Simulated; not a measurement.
# GaSi2PH6: results and run times by method

GaSi2PH6 (SMILES [SiH2]=[P][GaH][SiH3]) has 10 atoms, and is taken here as neutral and with spin multiplicity 1. A run at the r²SCAN-D4/def2-SVP level (116 basis functions) finished in 2.6 s, on 2 threads of an Arm Neoverse V2.

Neighbour distances include: Ga–P 2.35 Å, Ga–Si 2.43 Å, Si–P 2.10 Å, Ga–H 1.65 Å. Single points, run with an electronic-structure code. Each one ran with 2 threads of an Arm Neoverse V2.
- r²SCAN-D4 (def2-SVP, 116 functions; no search from other starts): 2.6 s; energy −2848.15090 hartree, HOMO–LUMO gap 3.21 eV
- HF (STO-3G, 51 functions): 1.2 s; energy −2812.42372 hartree

No cost ratio is given, since the runs differ in settings.

The r²SCAN-D4/def2-SVP run was launched with `dft run input.yaml --threads 2 --pin off --max-ram 4350MiB --events-out events.jsonl --progress --plain --runs-dir runs`.

Times are wall-clock times, each measured once on a shared host, where other jobs can slow it. The program was a development build of December 2026, and later builds may differ in speed. Unless noted, its times include a search for a lower state from other starts. Results belong to these settings; their convergence is not shown here.
